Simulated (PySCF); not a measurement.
# The cost of calculations on C6H12ClPSi

C6H12ClPSi (SMILES CC#C[Si](P)(CC)CCl) has 21 atoms, and is taken here as neutral and with spin multiplicity 1. An NMR calculation at the mPW1PW91/6-31G* level (162 basis functions) needed 54 s in PySCF, on 1 thread of an Arm Neoverse N1. Every run below took under a minute.

Neighbour distances include: Si–P 2.25 Å, C–Cl 1.78 Å, Si–C 1.85 to 1.93 Å, C–C 1.21 to 1.52 Å. NMR calculations, computed with PySCF 2.14.0 (with in-house routines). Settings: 6-31G* (162 functions); density fitting. Each run used 1 thread of an Arm Neoverse N1.

| Method | Mean C shielding (ppm) | Mean H shielding (ppm) | HOMO–LUMO gap (eV) | Wall time |
| --- | --- | --- | --- | --- |
| HCTH407 | 152.8 | 30.85 | 4.85 | 51 s |
| mPW1PW91 | 156.2 | 30.92 | 6.78 | 54 s |

No ratio is drawn from the two times, since the runs differ in settings.

Times are wall-clock times, each measured once on a host shared with other jobs, which makes it rough. The results hold for the settings shown, and need not be converged.
